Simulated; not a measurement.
# The cost of calculations on C2H2NNa

C2H2NNa has 6 atoms, and is taken here as neutral and with spin multiplicity 1. A run at the CCSD(T)/def2-TZVPP level (153 basis functions) took 53 s, on 1 thread of an Arm Neoverse V1.

Neighbour distances include: Na–N 2.53 Å, Na–C 2.32 to 2.48 Å, C–N 1.18 Å, C–C 1.40 Å. Single points, computed with an electronic-structure code. Each run used 1 thread of an Arm Neoverse V1.

| Method | Basis | Energy (hartree) | Correlation energy (hartree) | HOMO–LUMO gap (eV) | Dipole (D) | Wall time | Notes |
| --- | --- | --- | --- | --- | --- | --- | --- |
| PBE0 | def2-TZVPD (164 functions) | −294.23040 | – | 3.69 | 6.90 | 6.0 s | also forces |
| CCSD(T) | def2-TZVPP (153 functions) | −293.96602 | −0.73157 | – | – | 53 s | 4 frozen orbitals |

No ratio is drawn from the two times, since the runs differ in settings.

Another geometry was used too. Neighbour distances include: Na–N 2.19 Å, Na–C 2.20 to 2.62 Å, C–N 1.17 Å, C–C 1.37 Å. Single point, run with an electronic-structure code. Settings: def2-SVP (67 functions); no search from other starts. r²SCAN-D4 took 1.8 s on 1 thread of an Arm Neoverse V1. Result: energy −294.17031 hartree.

The CCSD(T)/def2-TZVPP run was launched with `dft run input.yaml --threads 1 --pin off --max-ram 2610MiB --events-out events.jsonl --progress --plain --runs-dir runs`.

Each time is the wall time of a single run on a host shared with other jobs, which makes it rough. The times of the program are those of a development build of December 2026. Unless noted, its times include a search for a lower state from other starts. Results belong to these settings; their convergence is not shown here.
